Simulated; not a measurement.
# CH3AlCl2 at 2 levels of theory: results, times and hardware

CH3AlCl2 has 7 atoms, and is taken here as neutral and with spin multiplicity 3, which need not be its ground state. A run at the B2GP-PLYP/6-31G* level (74 basis functions) needed 9.0 s, on 2 threads of an Arm Neoverse V1. Every run below took under ten seconds.

Neighbour distances include: Al–Cl 2.10 to 2.46 Å, C–Cl 1.85 Å, Al–C 1.95 Å, Al–H 1.57 Å. Single point with forces, computed with an electronic-structure code. Settings: 6-31G* (74 functions); unrestricted. B2GP-PLYP (16 frozen orbitals) took 9.0 s on 2 threads of an Arm Neoverse V1. Result: energy −1201.92331 hartree.

Another geometry was used too. Neighbour distances include: Al–Cl 2.02 to 2.26 Å, C–Cl 1.85 Å, Al–C 2.01 Å, Al–H 1.52 Å. Single point, run with an electronic-structure code. Settings: def2-SVP (83 functions); unrestricted; no search from other starts. r²SCAN-D4 took 3.3 s on 2 threads of an Arm Neoverse V1. Result: energy −1202.10366 hartree.

The B2GP-PLYP/6-31G* run was launched with `dft run in.yaml --threads 2 --pin off --events-out ev --progress --plain --max-ram 4352MiB`.

Times are wall-clock times, each measured once on a host shared with other jobs, which makes it rough. The program was a development build of December 2026, and later builds may differ in speed. Unless noted, its times include a search for a lower state from other starts. The results hold for the settings shown, and need not be converged.
